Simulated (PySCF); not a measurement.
# C2H3NNd: results and run times by method

C2H3NNd has 7 atoms, and is taken here with a charge of +2 and with spin multiplicity 1. A run at the CAM-B3LYP level (88 basis functions) took 3.0 s in PySCF, on 2 threads of an AMD EPYC 9B45 (Zen 5), building on an earlier run. Every run below took under ten seconds.

Neighbour distances: Nd–N 2.50 Å, C–N 1.16 Å, C–C 1.44 Å, C–H 1.10 Å. Single points with forces, computed with PySCF 2.14.0. Settings: Nd lcecp-0-SVP with ECP50, N def2-SVP, C def2-SVP, H def2-SVP (88 functions); density fitting; 4 f electrons in the core, outside the multiplicity; started from an earlier run. Each one ran with 2 threads of an AMD EPYC 9B45 (Zen 5).

| Method | Energy (hartree) | HOMO–LUMO gap (eV) | Wall time |
| --- | --- | --- | --- |
| PBE | −159.74632 | 5.65 | 2.8 s |
| CAM-B3LYP | −159.80477 | 9.71 | 3.0 s |

No cost ratio is given, because of a start from an earlier run.

The CAM-B3LYP run was launched with `OMP_NUM_THREADS=2 python run.py`.

Times are wall-clock times, each measured once on a host shared with other jobs, which makes it rough. The results hold for the settings shown, and need not be converged.
